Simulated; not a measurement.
# C7H7N at 3 levels of theory: results, times and hardware

C7H7N (SMILES CC1C=CC=C1C#N) has 15 atoms, and is taken here as neutral and with spin multiplicity 1. A run at the CCSD(T)/def2-SVP level (147 basis functions) took 63 s, on 2 threads of an Intel Xeon at 2.7 GHz.

Neighbour distances: C–N 1.16 Å, C–C 1.35 to 1.54 Å, C–H 1.09 to 1.11 Å. Single points, run with an electronic-structure code. Each run used 2 threads of an Intel Xeon at 2.7 GHz.

| Method | Basis | Energy (hartree) | Correlation energy (hartree) | Wall time | Notes |
| --- | --- | --- | --- | --- | --- |
| MP2 | def2-TZVPP (346 functions) | −324.98244 | −1.30445 | 23 s | 8 frozen orbitals |
| CCSD(T) | def2-SVP (147 functions) | −324.49755 | −1.17750 | 63 s | 8 frozen orbitals |

No ratio is drawn from the two times, since the runs differ in settings.

Another geometry was used too. Neighbour distances: C–N 1.15 Å, C–C 1.34 to 1.53 Å, C–H 1.07 to 1.10 Å. Single point, run with an electronic-structure code. Settings: def2-SVP (147 functions); no search from other starts. r²SCAN-D4 took 3.0 s on 2 threads of an Intel Xeon at 2.7 GHz. Result: energy −325.22968 hartree, HOMO–LUMO gap 3.54 eV.

The CCSD(T)/def2-SVP run was launched with `dft run input.yaml --threads 2 --pin off --max-ram 5220MiB --events-out events.jsonl --progress --plain --runs-dir runs`.

Times are wall-clock times, each measured once on a shared host, where other jobs can slow it. The times of the program are those of a development build of December 2026. Unless noted, its times include a search for a lower state from other starts. Results belong to these settings; their convergence is not shown here.
